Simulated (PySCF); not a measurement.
# What PBE and CCSD(T) cost for GeH2Cl2

GeH2Cl2 has 5 atoms, and is taken here as neutral and with spin multiplicity 1. A run at the CCSD(T)/def2-TZVPP level (160 basis functions) finished in 3.1 min in PySCF, on 4 threads of an Arm Neoverse V1. Every run below took under five minutes.

Neighbour distances: Ge–Cl 2.19 to 2.59 Å, Ge–H 1.72 Å, Cl–H 1.47 Å. Single points, computed with PySCF 2.14.0. Settings: def2-TZVPP (160 functions); density fitting. Hardware for each run: 4 threads of an Arm Neoverse V1.
- PBE-QIDH (19 frozen orbitals): 5.7 s; energy −2997.57814 hartree
- MP2 (19 frozen orbitals): 2.1 s; energy −2996.19572 hartree, correlation energy −0.64855 hartree
- CCSD(T) (19 frozen orbitals): 3.1 min; energy −2996.26209 hartree, correlation energy −0.71492 hartree

With matching settings and hardware, CCSD(T) took about 33 times as long as PBE-QIDH. No ratio to PBE-QIDH is drawn for MP2, because of a very short run. MP2 gives 91 % of the correlation energy of CCSD(T).

Neighbour distances: Ge–Cl 2.19 to 2.59 Å, Ge–H 1.72 Å, Cl–H 1.47 Å. The geometry comes from a search for a transition state. Single points, run with PySCF 2.14.0. Settings: def2-TZVPP (160 functions); density fitting. Each run used 2 threads of an Intel Xeon Platinum 8488C (Sapphire Rapids).
- PBE-D4: 7.5 s; energy −2997.96843 hartree, HOMO–LUMO gap 3.69 eV, dipole 1.82 D
- r²SCAN-D4: 11 s; energy −2998.58022 hartree, HOMO–LUMO gap 4.07 eV, dipole 1.85 D
- PBE0-D4: 6.0 s; energy −2998.08635 hartree, HOMO–LUMO gap 5.54 eV, dipole 1.95 D

On like hardware and at like settings, r²SCAN-D4 took about 1.5 times as long as PBE-D4, and PBE0-D4 about 0.80 times. A ratio under one can come from fewer iterations or a quieter host.

The CCSD(T) run was launched with `python input.py`.

Times are wall-clock times, each measured once on a shared host, where other jobs can slow it. Results belong to these settings; their convergence is not shown here.
